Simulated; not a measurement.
# What PBEsol and HSE06 cost for Mg7CdTe8

The system is a periodic cell of composition Mg7CdTe8. A run at the HSE06 level (96 atoms, 1×1×1 shifted k mesh) took 3.9 min, on one NVIDIA GB300 GPU and 8 threads of an Arm Neoverse V2. Every run below took under five minutes.

Cell: 96 atoms, space group P1, edges of 13.681, 15.804 and 14.860 Å, angles of 90°, 33.47 Å³ per atom. Single point with forces, populations and analysis of states, run with an electronic-structure code. Settings: plane waves to 420 eV with PAW; a 1×1×1 shifted k mesh; no spin polarisation; symmetry off. HSE06 took 3.9 min on one NVIDIA GB300 GPU and 8 threads of an Arm Neoverse V2. Result: gap 3.67 eV, largest force 0.124 eV/Å.

Starting cell: 96 atoms, space group P1, edges of 13.692, 15.810 and 14.851 Å, angles of 90°, 33.49 Å³ per atom. Relaxation of the atoms and part of the cell, computed with an electronic-structure code. Further output: populations. Settings: plane waves to 420 eV with PAW; a 1×1×1 shifted k mesh; no spin polarisation; symmetry off. PBEsol took 18 s on one NVIDIA GB300 GPU and 8 threads of an Arm Neoverse V2. Result: relaxed volume 33.47 Å³/atom, gap 2.72 eV.

The HSE06 run was launched with `dft run in.yaml --threads 8 --pin off --max-ram 118750MiB --runs-dir r --events-out ev --progress --plain --backend cuda --devices 0,`.

Each time is the wall time of a single run on a shared host, where other jobs can slow it. Other jobs may have used the GPU too. The times of the program are those of a development build of December 2026. Gaps are read on the k mesh, which can miss the band edges. Results belong to these settings; their convergence is not shown here.
